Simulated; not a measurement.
# C2H6OSSi: results and run times by method

C2H6OSSi (SMILES C[Si]1(S)CO1) has 11 atoms, and is taken here as neutral and with spin multiplicity 1. A run at the CCSD(T)/def2-TZVPP level (261 basis functions) took 2.0 min, on 4 threads of an Arm Neoverse V2. Every run below took under five minutes.

Neighbour distances include: Si–S 2.12 Å, Si–O 1.65 Å, Si–C 1.80 to 1.85 Å, C–O 1.49 Å. Single points, run with an electronic-structure code. Hardware for each run: 4 threads of an Arm Neoverse V2.

| Method | Basis | Energy (hartree) | Correlation energy (hartree) | HOMO–LUMO gap (eV) | Dipole (D) | Wall time | Notes |
| --- | --- | --- | --- | --- | --- | --- | --- |
| PBE-D4 | def2-TZVPP (261 functions) | −842.35394 | – | 5.21 | 1.59 | 2.2 s | also forces |
| r²SCAN-D4 | def2-TZVPP (261 functions) | −842.71951 | – | 5.78 | 1.64 | 4.0 s | also forces |
| PBE0-D4 | def2-TZVPP (261 functions) | −842.42338 | – | 7.42 | – | 2.6 s |  |
| ωB97M-V | def2-TZVPP (261 functions) | −842.74726 | – | 11.39 | 1.77 | 10 s | also forces |
| ωB97X-V | def2-TZVPP (261 functions) | −842.69914 | – | 11.85 | – | 7.0 s |  |
| B2PLYP | def2-TZVPP (261 functions) | −842.48169 | – | – | – | 4.7 s | 13 frozen orbitals |
| MP2 | def2-QZVPP (491 functions) | −841.63869 | −0.93987 | – | – | 18 s | 13 frozen orbitals |
| CCSD(T) | def2-TZVPP (261 functions) | −841.63010 | −0.95908 | – | – | 2.0 min | 13 frozen orbitals |

At the same numerical settings on the same kind of machine, r²SCAN-D4/def2-TZVPP took about 1.8 times as long as PBE-D4/def2-TZVPP, and ωB97M-V/def2-TZVPP about 4.4 times. No ratio to PBE-D4/def2-TZVPP is drawn for the other higher levels, since the runs differ in settings.

The CCSD(T)/def2-TZVPP run was launched with `dft run in.yaml --threads 4 --pin off --events-out ev --progress --plain --max-ram 10444MiB`.

Times are wall-clock times, each measured once on a shared host, where other jobs can slow it. The times of the program are those of a development build of December 2026. Unless noted, its times include a search for a lower state from other starts. The results hold for the settings shown, and need not be converged.
